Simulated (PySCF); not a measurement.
# Timings for C3H7GeN: PBE, B3LYP and more

C3H7GeN (SMILES C=NC=[CH][GeH3]) has 12 atoms, and is taken here as neutral and with spin multiplicity 1. An NMR calculation at the B3LYP/pcSseg-1 level (144 basis functions) needed 13 s in PySCF, on 1 thread of an Arm Neoverse V1. Every run below took under a minute.

Neighbour distances include: Ge–C 1.95 Å, C–N 1.27 to 1.39 Å, C–C 1.34 Å, Ge–H 1.54 Å. NMR calculations, run with PySCF 2.14.0 (with in-house routines). Settings: pcSseg-1 (144 functions); density fitting.
- KT3: 19 s on 1 thread of an Arm Neoverse V1; mean C shielding 42.0 ppm, mean H shielding 25.69 ppm, HOMO–LUMO gap 3.91 eV
- PBE: 19 s on 1 thread of an Arm Neoverse V1; mean C shielding 27.8 ppm, mean H shielding 25.33 ppm, HOMO–LUMO gap 3.72 eV
- B3LYP: 13 s on 1 thread of an Arm Neoverse V1; mean C shielding 25.6 ppm, mean H shielding 25.61 ppm, HOMO–LUMO gap 5.40 eV
- PBE0: 12 s on 1 thread of an Arm Neoverse V2; mean C shielding 31.0 ppm, mean H shielding 25.42 ppm, HOMO–LUMO gap 5.82 eV

No ratio to PBE is drawn for B3LYP or PBE0, because of different hardware or possibly different loads on the hosts.

Times are wall-clock times, each measured once on a shared host, where other jobs can slow it. Results belong to these settings; their convergence is not shown here.
